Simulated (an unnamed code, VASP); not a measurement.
# Cu9I9 at 3 levels of theory: results, times and hardware

The system is a supercell of composition Cu9I9. A run at the HSE06 level (18 atoms, 6×6×1 k mesh) took 2.6 min in the unnamed code, on 4 threads of an AMD EPYC 9R45 (Zen 5).

Cell: 18 atoms, edges of 4.297, 4.297 and 31.580 Å, angles of 90°, 90° and 120°, 28.06 Å³ per atom. Single points with fields on a grid, run with the unnamed code. Settings: plane waves to 420 eV with PAW (an earlier set); no spin polarisation. Each one ran with 4 threads of an AMD EPYC 9R45 (Zen 5).

| Method | k mesh | Gap (eV) | Wall time | Notes |
| --- | --- | --- | --- | --- |
| PBE-D3(BJ) | 9×9×1 | 1.10 | 18 s | also forces |
| HSE06 | 6×6×1 | 2.61 | 2.6 min |  |

No ratio is drawn from the two times, since the runs differ in settings.

Another structure of this composition: 18 atoms, edges of 4.227, 4.227 and 31.061 Å, angles of 90°, 90° and 120°, 26.70 Å³ per atom. Single point with forces, stress and fields on a grid, run with VASP 6.6.1. Settings: plane waves to 580 eV with PAW (Cu, I); a 9×9×1 k mesh; no spin polarisation. r²SCAN+rVV10 result: gap 1.69 eV, pressure 0.2 GPa.

The HSE06 run was launched with `dft run input.yaml --threads 4 --pin off --max-ram 10240MiB --backend cpu --events-out ev --progress --plain --runs-dir out`.

Times are wall-clock times, each measured once on a shared host, where other jobs can slow it. The times of the unnamed code are those of a development build of December 2026. Gaps lie between the cell's highest filled and lowest empty level on the k mesh. The results hold for the settings shown, and need not be converged.
